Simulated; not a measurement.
# How long does HSE06 take for W18TeSe35?

The system is a supercell of composition W18TeSe35. A run at the HSE06 level (54 atoms, 1×1×1 shifted k mesh) took 41 s, on one NVIDIA H100 GPU and 2 threads of an AMD EPYC 7R13 (Zen 3), building on an earlier run. Every run below took under a minute.

Cell: 54 atoms, edges of 9.750, 9.750 and 12.826 Å, angles of 90°, 90° and 120°, 19.55 Å³ per atom. Single points with forces, run with an electronic-structure code. Settings: a 1×1×1 shifted k mesh; no spin polarisation. Each one ran with one NVIDIA H100 GPU and 2 threads of an AMD EPYC 7R13 (Zen 3).

| Method | Basis | Gap (eV) | Largest force (eV/Å) | Wall time | Notes |
| --- | --- | --- | --- | --- | --- |
| LDA | PAW (an earlier set), 420 eV | 1.58 | 0.499 | 4.7 s |  |
| PBE | PAW (an earlier set), 550 eV | 1.62 | 0.005 | 7.0 s |  |
| r²SCAN | PAW (an earlier set), 500 eV | 1.77 | 0.416 | 8.7 s |  |
| HSE06 | PAW (an earlier set), 420 eV | – | 0.594 | 41 s | started from an earlier run; also populations and analysis of states |

No ratio to PBE is drawn for r²SCAN or HSE06, since the runs differ in settings. At one k point in this cell, the results of HSE06 may be off.

Times are wall-clock times, each measured once on a shared host, where other jobs can slow it. Other jobs may have used the GPU too. The program was a development build of December 2026, and later builds may differ in speed. Gaps lie between the cell's highest filled and lowest empty level on the k mesh. The 1×1×1 mesh is coarse, and a denser one would cost more. Results belong to these settings; their convergence is not shown here.
